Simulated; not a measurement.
How long does r²SCAN take for C6H11F?

C6H11F (SMILES CCC1CC(F)C1) has 18 atoms, and is taken here as neutral and with spin multiplicity 1. A run at the r²SCAN-D4/def2-SVP level (153 basis functions) finished in 2.1 s, on 4 threads of an Arm Neoverse V1. Every run below took under ten seconds.

Neighbour distances: C–F 1.38 Å, C–C 1.52 to 1.54 Å, C–H 1.09 Å. Single points, run with an electronic-structure code. Each run used 4 threads of an Arm Neoverse V1.

Method     Basis                     Energy (hartree)  Wall time  Notes
r²SCAN-D4  def2-SVP (153 functions)  −334.63652        2.1 s      no search from other starts
HF         STO-3G (46 functions)     −328.88578        0.22 s

No ratio is drawn from the two times, since the runs differ in settings.

The r²SCAN-D4/def2-SVP run was launched with:
    dft run input.yaml --threads 4 --pin off --max-ram 7830MiB --events-out events.jsonl --progress --plain --runs-dir runs

Each time is the wall time of a single run on a shared host, where other jobs can slow it. The times of the program are those of a development build of December 2026. Unless noted, its times include a search for a lower state from other starts. Results belong to these settings; their convergence is not shown here.
